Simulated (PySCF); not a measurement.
# How long does PBE0 take for C4H11NSi?

C4H11NSi (SMILES CC1CCN[SiH2]1) has 17 atoms, and is taken here as neutral and with spin multiplicity 1. An NMR calculation at the PBE0/pcSseg-1 level (164 basis functions) took 17 s in PySCF, on 1 thread of an Arm Neoverse V2. Every run below took under a minute.

Neighbour distances include: Si–N 1.72 Å, Si–C 1.91 Å, C–N 1.45 Å, C–C 1.52 to 1.53 Å. NMR calculations, run with PySCF 2.14.0 (with in-house routines). Settings: density fitting. Each one ran with 1 thread of an Arm Neoverse V2.

| Method | Basis | Mean C shielding (ppm) | Mean H shielding (ppm) | HOMO–LUMO gap (eV) | Wall time | Notes |
| --- | --- | --- | --- | --- | --- | --- |
| B97-D | 3-21G (80 functions) | 172.9 | 30.94 | 5.16 | 7.5 s |  |
| PBE0 | pcSseg-1 (164 functions) | 153.9 | 29.46 | 7.26 | 17 s | also field gradients |

No cost ratio is given, since the runs differ in settings.

Each time is the wall time of a single run on a shared host, where other jobs can slow it. The results hold for the settings shown, and need not be converged.
